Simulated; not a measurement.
# How long does CCSD(T) take for CH7Cl2NSi?

CH7Cl2NSi has 12 atoms, and is taken here as neutral and with spin multiplicity 1. A run at the CCSD(T)/def2-TZVPP level (286 basis functions) needed 2.2 min, on 8 threads of an Arm Neoverse V2. Every run below took under five minutes.

Neighbour distances include: Si–Cl 2.07 Å, Si–N 1.85 Å, C–N 1.46 Å, Si–H 1.49 Å. No bond of normal length joins CH5Cl2NSi, H and H, which come within 1.05 Å. The geometry comes from a search for a transition state. Single points, computed with an electronic-structure code. Each run used 8 threads of an Arm Neoverse V2.

| Method | Basis | Energy (hartree) | Correlation energy (hartree) | HOMO–LUMO gap (eV) | Wall time | Notes |
| --- | --- | --- | --- | --- | --- | --- |
| LDA | def2-TZVPP (286 functions) | −1302.08918 | – | – | 0.95 s |  |
| PBE-D4 | def2-TZVPP (286 functions) | −1306.42790 | – | – | 1.5 s |  |
| B97M-V | def2-TZVPP (286 functions) | −1306.74853 | – | – | 6.5 s |  |
| r²SCAN-D4 | def2-TZVPP (286 functions) | −1306.93096 | – | – | 3.0 s |  |
| HF | STO-3G (44 functions) | −1289.93324 | – | – | 0.10 s |  |
| B3LYP-D4 | def2-TZVPP (286 functions) | −1307.13926 | – | – | 2.0 s |  |
| PBE0-D4 | def2-TZVPP (286 functions) | −1306.53926 | – | 7.21 | 2.4 s |  |
| ωB97M-V | def2-TZVPP (286 functions) | −1306.94552 | – | – | 6.0 s |  |
| PBE-QIDH | def2-TZVPP (286 functions) | −1306.26654 | – | – | 3.9 s | 17 frozen orbitals |
| MP2 | def2-QZVPP (534 functions) | −1305.46039 | −1.01877 | – | 15 s | 17 frozen orbitals |
| RPA@PBE | def2-TZVPP (286 functions) | −1305.90492 | −1.56812 | – | 3.7 s | 17 frozen orbitals |
| CCSD(T) | def2-TZVPP (286 functions) | −1305.44573 | −1.04361 | – | 2.2 min | 17 frozen orbitals |

With matching settings and hardware, PBE-QIDH/def2-TZVPP took about 2.6 times as long as PBE-D4/def2-TZVPP, RPA@PBE/def2-TZVPP about 2.4 times and CCSD(T)/def2-TZVPP about 90 times. No ratio to PBE-D4/def2-TZVPP is drawn for MP2/def2-QZVPP, since the runs differ in settings.

The CCSD(T)/def2-TZVPP run was launched with `dft run in.yaml --threads 8 --pin off --events-out ev --progress --plain --max-ram 19148MiB`.

Each time is the wall time of a single run on a shared host, where other jobs can slow it. The program was a development build of December 2026, and later builds may differ in speed. Unless noted, its times include a search for a lower state from other starts. The results hold for the settings shown, and need not be converged.
